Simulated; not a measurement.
# C8H12Br2N4V at 5 levels of theory: results, times and hardware

C8H12Br2N4V has 27 atoms, and is taken here with a charge of +2 and with spin multiplicity 2. A run at the RPA@PBE/def2-SVP level (323 basis functions) needed 13 s, on one NVIDIA H100 GPU and 2 threads of an AMD EPYC 7R13 (Zen 3), building on an earlier run.

Neighbour distances include: V–Br 2.32 Å, V–N 2.05 Å, C–N 1.16 Å, C–C 1.44 Å. Single points, run with an electronic-structure code. Settings: unrestricted; no search from other starts; started from an earlier run. Each one ran with one NVIDIA H100 GPU and 2 threads of an AMD EPYC 7R13 (Zen 3).
- PBE-D4 (def2-SVP, 323 functions): 6.5 s; energy −6620.24686 hartree
- r²SCAN-D4 (def2-TZVP, 585 functions; density fitting): 11 s; energy −6622.85381 hartree
- PBE0-D4 (def2-SVP, 323 functions): 9.0 s; energy −6620.42829 hartree
- MP2 (def2-SVP, 323 functions; 35 frozen orbitals): 12 s; energy −6616.38464 hartree, correlation energy −2.50934 hartree
- RPA@PBE (def2-SVP, 323 functions; 35 frozen orbitals): 13 s; energy −6617.55023 hartree, correlation energy −3.89764 hartree

No ratio to PBE-D4/def2-SVP is drawn for the higher levels, because of different settings or a start from an earlier run.

The RPA@PBE/def2-SVP run was launched with `dft run in.yaml --threads 2 --pin off --events-out ev --progress --plain --max-ram 32768MiB --backend cuda --devices 0, --max-vram 18GiB`.

Times are wall-clock times, each measured once on a shared host, where other jobs can slow it. Other jobs may have used the GPU too. The times of the program are those of a development build of December 2026. The results hold for the settings shown, and need not be converged.
